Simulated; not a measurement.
# Timings for Ti3AlB3: PBE and r²SCAN

The system is a crystal of composition Ti3AlB3. A run at the r²SCAN level (14 atoms, 12×12×2 k mesh) finished in 34 s, on 1 thread of an Intel Xeon Platinum 8488C (Sapphire Rapids).

Cell: 14 atoms, space group P-3m1, edges of 3.011, 3.011 and 21.018 Å, angles of 90°, 90° and 120°, 11.79 Å³ per atom. Single points with forces and stress, computed with an electronic-structure code. Settings: no spin polarisation. Each one ran with 1 thread of an Intel Xeon Platinum 8488C (Sapphire Rapids).

| Method | Basis | k mesh | Gap (eV) | Pressure (GPa) | Largest force (eV/Å) | Wall time |
| --- | --- | --- | --- | --- | --- | --- |
| PBE | PAW, 420 eV | 12×12×1 | none | 0.0 | 0.019 | 8.9 s |
| r²SCAN | PAW, 500 eV | 12×12×2 | none | −1.4 | 0.037 | 34 s |

No cost ratio is given, since the runs differ in settings.

The r²SCAN run was launched with `dft run input.yaml --threads 1 --pin off --max-ram 2560MiB --backend cpu --events-out ev --progress --plain --runs-dir out`.

Each time is the wall time of a single run on a host shared with other jobs, which makes it rough. The program was a development build of December 2026, and later builds may differ in speed. Results belong to these settings; their convergence is not shown here.
